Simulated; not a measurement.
# The cost of calculations on CaCAs2

The system is a crystal of composition CaCAs2. A run at the HSE06 level (4 atoms, 6×6×6 k mesh) needed 2.1 min, on 2 threads of an Arm Neoverse V1. Every run below took under five minutes.

Cell: 4 atoms, space group R3m, edges of 8.240 Å, angles of 23.2°, 19.11 Å³ per atom. Single points with forces and stress, run with an electronic-structure code. Settings: no spin polarisation. Hardware for each run: 2 threads of an Arm Neoverse V1.

| Method | Basis | k mesh | Gap (eV) | Pressure (GPa) | Largest force (eV/Å) | Wall time | Notes |
| --- | --- | --- | --- | --- | --- | --- | --- |
| PBE | PAW, 420 eV | 10×10×10 | none | 1.4 | 0.172 | 15 s | also bands on a path |
| r²SCAN | PAW, 500 eV | 10×10×10 | none | 0.0 | 0.022 | 34 s | also bands on a path |
| HSE06 | PAW, 420 eV | 6×6×6 | none | −0.3 | 0.317 | 2.1 min |  |

No ratio to PBE is drawn for r²SCAN or HSE06, since the runs differ in settings.

Starting cell: 4 atoms, space group R3m, edges of 8.330 Å, angles of 23.1°, 19.48 Å³ per atom. Relaxation of cell and atoms, computed with an electronic-structure code. Further output: fields on a grid. Settings: plane waves to 500 eV with PAW; an 8×8×8 k mesh; no spin polarisation. r²SCAN took 1.8 min on 2 threads of an Arm Neoverse V1. Result: relaxed volume 19.11 Å³/atom, no gap.

The HSE06 run was launched with `dft run input.yaml --threads 2 --pin off --max-ram 2211MiB --backend cpu --events-out ev --progress --plain --runs-dir out`.

Each time is the wall time of a single run on a shared host, where other jobs can slow it. The program was a development build of December 2026, and later builds may differ in speed. The results hold for the settings shown, and need not be converged.
